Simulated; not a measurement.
Timings for MoH4: PBE, CCSDT(Q) and more

MoH4 has 5 atoms, and is taken here with a charge of +1 and with spin multiplicity 6, which need not be its ground state. A run at the CCSDT(Q)/def2-SVP level (51 basis functions) needed 60 s, on 1 thread of an Intel Xeon at 2.5 GHz. Every run below took under five minutes.

Neighbour distances: Mo–H 1.85 Å. Single points, run with an electronic-structure code. Settings: def2-SVP (51 functions); core potential. Hardware for each run: 1 thread of an Intel Xeon at 2.5 GHz.

Method    Energy (hartree)  Correlation energy (hartree)  Wall time  Notes
PBE       −70.17915         –                             3.3 s      unrestricted
revPBE    −70.22995         –                             3.1 s      unrestricted
r²SCAN    −70.21479         –                             4.5 s      unrestricted
HF        −69.54316         –                             2.2 s      unrestricted
B3LYP     −70.19914         –                             3.8 s      unrestricted
HSE06     −70.16302         –                             3.9 s      unrestricted
ωB97M-V   −70.05893         –                             11 s       unrestricted
B2PLYP    −69.97486         –                             5.0 s      4 frozen orbitals; unrestricted
MP2       −69.81102         −0.27204                      5.5 s      no frozen orbitals; restricted open-shell; also forces
RPA@PBE   −69.77905         −0.24905                      6.5 s      4 frozen orbitals; unrestricted
CCSD(T)   −69.68549         −0.14233                      6.0 s      4 frozen orbitals; unrestricted
CCSDT(Q)  −69.68589         −0.14273                      60 s       4 frozen orbitals; unrestricted

No ratio to PBE is drawn for the higher levels, because of different settings or searches for a lower state. CCSDT(Q) lies 0.40 millihartree below CCSD(T). A busy host probably lengthened the run of HF.

The CCSDT(Q) run was launched with:
    dft run in.yaml --threads 1 --pin off --events-out ev --progress --plain --max-ram 2393MiB

Each time is the wall time of a single run on a shared host, where other jobs can slow it. The program was a development build of December 2026, and later builds may differ in speed. Unless noted, its times include a search for a lower state from other starts. Results belong to these settings; their convergence is not shown here.
